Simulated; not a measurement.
WCo3: results and run times by method

WCo3 has 4 atoms, and is taken here with a charge of +1 and with spin multiplicity 3, which need not be its ground state. A run at the MP2/def2-TZVP level (175 basis functions) needed 86 s, on 4 threads of an Arm Neoverse V1, building on an earlier run.

Neighbour distances: W–Co 2.11 to 2.18 Å, Co–Co 2.35 to 2.42 Å. Single points, computed with an electronic-structure code. Settings: def2-TZVP (175 functions); unrestricted; no search from other starts; core potential; started from an earlier run. Each run used 4 threads of an Arm Neoverse V1.

Method        Energy (hartree)  Correlation energy (hartree)  Wall time  Notes
LDA           −4207.46343       –                             9.5 s
PBE-D4        −4214.53231       –                             20 s
r²SCAN-D4     −4215.10484       –                             69 s
CAM-B3LYP-D4  −4215.20547       –                             83 s
PBE0-D4       −4214.34002       –                             63 s
MP2           −4211.93369       −1.84212                      86 s       15 frozen orbitals

No ratio to PBE-D4 is drawn for the higher levels, because of a start from an earlier run. ⟨S²⟩ of the unrestricted determinant reaches 7.39, against 2.00 for a pure spin state.

The MP2 run was launched with:
    dft run in.yaml --threads 4 --pin off --events-out ev --progress --plain --max-ram 4787MiB

Each time is the wall time of a single run on a shared host, where other jobs can slow it. The program was a development build of December 2026, and later builds may differ in speed. The results hold for the settings shown, and need not be converged.
